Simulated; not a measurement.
# CuAl at 7 levels of theory: results, times and hardware

CuAl has 2 atoms, and is taken here with a charge of +1 and with spin multiplicity 2. A run at the PBE0-D4/def2-SVP level (49 basis functions) finished in 2.0 s, on 2 threads of an Intel Xeon at 2.5 GHz (Skylake/Cascade Lake). Every run below took under ten seconds.

Neighbour distances: Cu–Al 2.45 Å. Single points, computed with an electronic-structure code. Settings: unrestricted. Each one ran with 2 threads of an Intel Xeon at 2.5 GHz (Skylake/Cascade Lake).

| Method | Basis | Energy (hartree) | Wall time | Notes |
| --- | --- | --- | --- | --- |
| LDA | def2-TZVPP | −1878.86181 | 4.2 s |  |
| PBE-D4 | def2-TZVPP | −1882.30443 | 7.7 s |  |
| r²SCAN-D4 | def2-TZVPP | −1882.63042 | 6.8 s |  |
| B3LYP-D4 | def2-TZVPP | −1882.75375 | 4.5 s |  |
| PBE0-D4 | def2-SVP (49 functions) | −1881.99081 | 2.0 s |  |
| ωB97M-V | def2-TZVPP | −1882.57650 | 9.8 s |  |
| B2PLYP | def2-TZVPP | −1882.28531 | 6.8 s | 14 frozen orbitals |

No ratio to PBE-D4/def2-TZVPP is drawn for the higher levels, because of different settings or searches for a lower state.

The PBE0-D4/def2-SVP run was launched with `dft run input.yaml --threads 2 --pin off --max-ram 5120MiB --backend cpu --events-out ev --progress --plain --runs-dir out`.

Each time is the wall time of a single run on a shared host, where other jobs can slow it. The program was a development build of December 2026, and later builds may differ in speed. Unless noted, its times include a search for a lower state from other starts. The results hold for the settings shown, and need not be converged.
